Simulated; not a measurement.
# What r²SCAN and CCSD(T) cost for C3H7N3OSi

C3H7N3OSi (SMILES C[SiH2]Oc1ncn[nH]1) has 15 atoms, and is taken here as neutral and with spin multiplicity 1. A run at the CCSD(T)/def2-SVP level (151 basis functions) needed 21 s, on 4 threads of an Intel Xeon Platinum 8375C (Ice Lake). Every run below took under a minute.

Neighbour distances include: Si–O 1.72 Å, Si–C 1.86 Å, C–O 1.32 Å, N–N 1.35 Å. Single points, run with an electronic-structure code. Each run used 4 threads of an Intel Xeon Platinum 8375C (Ice Lake).
- MP2 (def2-TZVPP, 357 functions; 12 frozen orbitals): 6.9 s; energy −646.45120 hartree, correlation energy −1.43627 hartree
- CCSD(T) (def2-SVP, 151 functions; 12 frozen orbitals): 21 s; energy −645.74896 hartree, correlation energy −1.25287 hartree

No ratio is drawn from the two times, since the runs differ in settings.

Another geometry was used too. Neighbour distances include: Si–O 1.67 Å, Si–C 1.89 Å, C–O 1.31 Å, N–N 1.35 Å. Single point, computed with an electronic-structure code. Settings: def2-SVP (151 functions); no search from other starts. r²SCAN-D4 took 1.3 s on 4 threads of an Intel Xeon Platinum 8375C (Ice Lake). Result: energy −646.96197 hartree.

The CCSD(T)/def2-SVP run was launched with `dft run input.yaml --threads 4 --pin off --max-ram 7830MiB --events-out events.jsonl --progress --plain --runs-dir runs`.

Each time is the wall time of a single run on a shared host, where other jobs can slow it. The times of the program are those of a development build of December 2026. Unless noted, its times include a search for a lower state from other starts. The results hold for the settings shown, and need not be converged.
